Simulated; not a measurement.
C6H3F at 2 levels of theory: results, times and hardware

C6H3F (SMILES Fc1cc2ccc1-2) has 10 atoms, and is taken here as neutral and with spin multiplicity 1. A run at the r²SCAN-D4/def2-SVP level (113 basis functions) needed 1.6 s, on 2 threads of an Intel Xeon at 2.7 GHz. Every run below took under ten seconds.

Neighbour distances: C–F 1.34 Å, C–C 1.38 to 1.60 Å, C–H 1.08 Å. Single points, computed with an electronic-structure code. Each one ran with 2 threads of an Intel Xeon at 2.7 GHz.

Method     Basis                     Energy (hartree)  Wall time  Notes
r²SCAN-D4  def2-SVP (113 functions)  −329.64316        1.6 s      no search from other starts
HF         STO-3G (38 functions)     −323.90838        0.24 s

No ratio is drawn from the two times, since the runs differ in settings.

The r²SCAN-D4/def2-SVP run was launched with:
    dft run input.yaml --threads 2 --pin off --max-ram 4350MiB --events-out events.jsonl --progress --plain --runs-dir runs

Times are wall-clock times, each measured once on a shared host, where other jobs can slow it. The times of the program are those of a development build of December 2026. Unless noted, its times include a search for a lower state from other starts. The results hold for the settings shown, and need not be converged.
